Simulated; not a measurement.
# The cost of calculations on AlSn4NH12

AlSn4NH12 has 18 atoms, and is taken here with a charge of −1 and with spin multiplicity 2. A run at the PBE0-D4/def2-SVP level (196 basis functions) needed 19 s, on 4 threads of an Arm Neoverse V1.

Neighbour distances include: Sn–Sn 2.81 to 2.82 Å, Al–Sn 2.68 to 2.71 Å, Sn–N 2.18 to 2.25 Å, Sn–H 1.72 to 1.73 Å. Single points, run with an electronic-structure code. Settings: def2-SVP (196 functions); unrestricted; no search from other starts; core potential. Each run used 4 threads of an Arm Neoverse V1.

| Method | Energy (hartree) | Wall time | Notes |
| --- | --- | --- | --- |
| PBE-D4 | −1161.26878 | 9.0 s | started from an earlier run |
| PBE0-D4 | −1161.34843 | 19 s |  |
| r²SCAN0-D4 | −1161.63734 | 25 s | started from an earlier run |

No ratio to PBE-D4 is drawn for PBE0-D4 or r²SCAN0-D4, because of different settings or a start from an earlier run. The highest filled level lies above zero in at least one run, where the extra charge is then held only by the finite basis.

The PBE0-D4 run was launched with `dft run in.yaml --threads 4 --pin off --events-out ev --progress --plain --max-ram 4787MiB`.

Times are wall-clock times, each measured once on a shared host, where other jobs can slow it. The times of the program are those of a development build of December 2026. The results hold for the settings shown, and need not be converged.
